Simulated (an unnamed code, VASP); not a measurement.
# What PBE and PBE0 cost for MoS2

The system is a periodic cell of composition MoS2. A run at the PBE0 level (54 atoms, 1×1×1 k mesh) needed 9.7 min in VASP, with 4 MPI ranks on an Intel Xeon Platinum 8559C (Emerald Rapids).

Cell: 54 atoms, space group P6_3/mmc, edges of 9.367, 9.367 and 12.080 Å, angles of 90°, 90° and 120°, 17.00 Å³ per atom. Single points with forces and stress, run with VASP 6.6.1. Settings: no spin polarisation.

| Method | Basis | k mesh | Gap (eV) | Pressure (GPa) | Largest force (eV/Å) | Wall time | Hardware | Notes |
| --- | --- | --- | --- | --- | --- | --- | --- | --- |
| PBE | PAW (Mo_sv, S), 500 eV | 1×1×1 shifted | 1.71 | 8.2 | 0.509 | 9.2 min | 1 MPI rank, AMD EPYC (Zen 5) | symmetry off |
| PBE0 | PAW (Mo_sv, S), 400 eV | 1×1×1 | 2.58 | 2.4 | 0.382 | 9.7 min | 4 MPI ranks, Intel Xeon Platinum 8559C (Emerald Rapids) | PRECFOCK = Fast |
| r²SCANh | PAW (Mo_sv, S), 440 eV | 1×1×1 | 1.80 | 5.3 | 0.205 | 7.6 min | 4 MPI ranks, AMD EPYC 9R45 (Zen 5) | PRECFOCK = Fast |
| r²SCANh | PAW (Mo_sv, S), 440 eV | 1×1×1 | 1.80 | 5.3 | 0.205 | 11 min | 1 × NVIDIA H100 + 4 MPI ranks, AMD EPYC 7R13 (Zen 3) | PRECFOCK = Fast |

No ratio to PBE is drawn for PBE0, r²SCANh (CPU) or r²SCANh (GPU), since the runs differ in hardware and settings. The times of PBE0, r²SCANh (CPU) and r²SCANh (GPU) include a first step with PBE, which took 75 s, 35 s and 2.0 min. A busy host probably lengthened the run of r²SCANh (GPU).

The cell is the same as above. Single points with forces and stress, run with the unnamed code. Settings: no spin polarisation. Each run used one NVIDIA H100 GPU and 2 threads of an AMD EPYC 7R13 (Zen 3).

| Method | Basis | k mesh | Gap (eV) | Pressure (GPa) | Largest force (eV/Å) |
| --- | --- | --- | --- | --- | --- |
| PBE | PAW, 420 eV | 2×2×2 shifted | 1.31 | 8.3 | 0.414 |
| r²SCAN | PAW, 500 eV | 1×1×1 shifted | 1.82 | 7.3 | 0.335 |

Each step of the PBE0 run was launched with `mpirun -np 4 vasp_gam > vasp.out`.

Each time is the wall time of a single run on a host shared with other jobs, which makes it rough. Other jobs may have used the GPU too. Gaps are read on the k mesh, which can miss the band edges. The 1×1×1 mesh is coarse, and a denser one would cost more. The results hold for the settings shown, and need not be converged.
